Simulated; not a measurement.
# What PBE and PBE0 cost for C3H14N4O4V

C3H14N4O4V has 26 atoms, and is taken here with a charge of +2 and with spin multiplicity 2. A run at the PBE0-D4/def2-TZVP level (470 basis functions) took 24 s, on one NVIDIA H100 GPU and 2 threads of an AMD EPYC 7R13 (Zen 3). Every run below took under a minute.

Neighbour distances include: V–O 1.89 Å, V–N 2.18 to 2.22 Å, V–C 2.77 to 2.78 Å, C–O 1.22 to 1.35 Å. Single points, run with an electronic-structure code. Settings: def2-TZVP (470 functions); unrestricted; no search from other starts; density fitting. Each run used one NVIDIA H100 GPU and 2 threads of an AMD EPYC 7R13 (Zen 3).

| Method | Energy (hartree) | Wall time | Notes |
| --- | --- | --- | --- |
| PBE-D4 | −1585.62468 | 11 s | started from an earlier run |
| B97M-V | −1586.17448 | 19 s | started from an earlier run |
| r²SCAN-D4 | −1586.19273 | 13 s | started from an earlier run |
| PBE0-D4 | −1585.60278 | 24 s |  |
| r²SCAN0-D4 | −1586.02207 | 21 s | started from an earlier run |
| ωB97X-V | −1586.16013 | 35 s | started from an earlier run |

No ratio to PBE-D4 is drawn for the higher levels, because of different settings or a start from an earlier run. ⟨S²⟩ of the unrestricted determinant reaches 1.07, against 0.75 for a pure spin state.

The PBE0-D4 run was launched with `dft run in.yaml --threads 2 --pin off --events-out ev --progress --plain --max-ram 32768MiB --backend cuda --devices 0, --max-vram 18GiB`.

Times are wall-clock times, each measured once on a host shared with other jobs, which makes it rough. Other jobs may have used the GPU too. The times of the program are those of a development build of December 2026. Results belong to these settings; their convergence is not shown here.
